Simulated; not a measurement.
# The cost of calculations on B2Si2H10

B2Si2H10 (SMILES B[SiH3].B[SiH3]) has 14 atoms, and is taken here as neutral and with spin multiplicity 1. A run at the CCSD(T)/6-31G* level (88 basis functions) took 7.8 s, on 1 thread of an Intel Xeon at 2.7 GHz. Every run below took under ten seconds.

Neighbour distances: B–Si 2.01 Å, Si–H 1.49 Å, B–H 1.19 to 1.20 Å. No bond of normal length joins BSiH5 and BSiH5, which come within 2.01 Å. Single points, computed with an electronic-structure code. Settings: 6-31G* (88 functions). Hardware for each run: 1 thread of an Intel Xeon at 2.7 GHz.

| Method | Energy (hartree) | Correlation energy (hartree) | Wall time | Notes |
| --- | --- | --- | --- | --- |
| SVWN5 | −631.52778 | – | 1.9 s |  |
| r²SCAN-D3(BJ)-ATM | −634.43850 | – | 6.3 s |  |
| HF | −632.91810 | – | 1.2 s |  |
| B3LYP-D3(BJ)-ATM | −634.62213 | – | 2.6 s |  |
| HSE06 | −634.18876 | – | 3.6 s |  |
| r²SCANh-D3(BJ)-ATM | −634.43743 | – | 6.9 s |  |
| B2PLYP | −634.17431 | – | 6.6 s | 12 frozen orbitals |
| MP2 | −633.22264 | −0.30453 | 1.4 s | 12 frozen orbitals |
| RPA@PBE | −633.52730 | −0.65033 | 3.6 s | 12 frozen orbitals |
| CCSD(T) | −633.30817 | −0.39007 | 7.8 s | 12 frozen orbitals |

With matching settings and hardware, B2PLYP took about 3.4 times as long as SVWN5. No ratio to SVWN5 is drawn for the other higher levels, since the runs differ in settings. MP2 gives 78 % of the correlation energy of CCSD(T).

The CCSD(T) run was launched with `dft run in.yaml --threads 1 --pin off --max-ram 2610MiB --events-out events.jsonl --progress --plain --runs-dir runs`.

Each time is the wall time of a single run on a host shared with other jobs, which makes it rough. The times of the program are those of a development build of December 2026. Unless noted, its times include a search for a lower state from other starts. The results hold for the settings shown, and need not be converged.
